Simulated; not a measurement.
What PBE and CCSD(T) cost for TaS2

TaS2 has 3 atoms, and is taken here with a charge of −1 and with spin multiplicity 1. A run at the CCSD(T)/def2-TZVPD level (135 basis functions) needed 3.8 s, on 4 threads of an Arm Neoverse V2, building on an earlier run. Every run below took under ten seconds.

Neighbour distances: Ta–S 2.16 Å. Single points, run with an electronic-structure code. Settings: def2-TZVPD (135 functions); core potential. Each one ran with 4 threads of an Arm Neoverse V2.

Method     Energy (hartree)  Correlation energy (hartree)  HOMO–LUMO gap (eV)  Wall time  Notes
PBE-D4     −853.24703        –                             0.97                1.1 s      no search from other starts; started from an earlier run
r²SCAN-D4  −853.51480        –                             1.19                2.5 s      no search from other starts; started from an earlier run
PBE0-D4    −853.25298        –                             2.61                1.4 s
CCSD(T)    −852.31051        −0.75127                      –                   3.8 s      10 frozen orbitals; no search from other starts; started from an earlier run

No ratio to PBE-D4 is drawn for r²SCAN-D4, PBE0-D4 or CCSD(T), because of different settings or a start from an earlier run. The highest filled level lies above zero in at least one run, where the extra charge is then held only by the finite basis.

The CCSD(T) run was launched with:
    dft run in.yaml --threads 4 --pin off --events-out ev --progress --plain --max-ram 3916MiB

Each time is the wall time of a single run on a shared host, where other jobs can slow it. The times of the program are those of a development build of December 2026. Unless noted, its times include a search for a lower state from other starts. The results hold for the settings shown, and need not be converged.
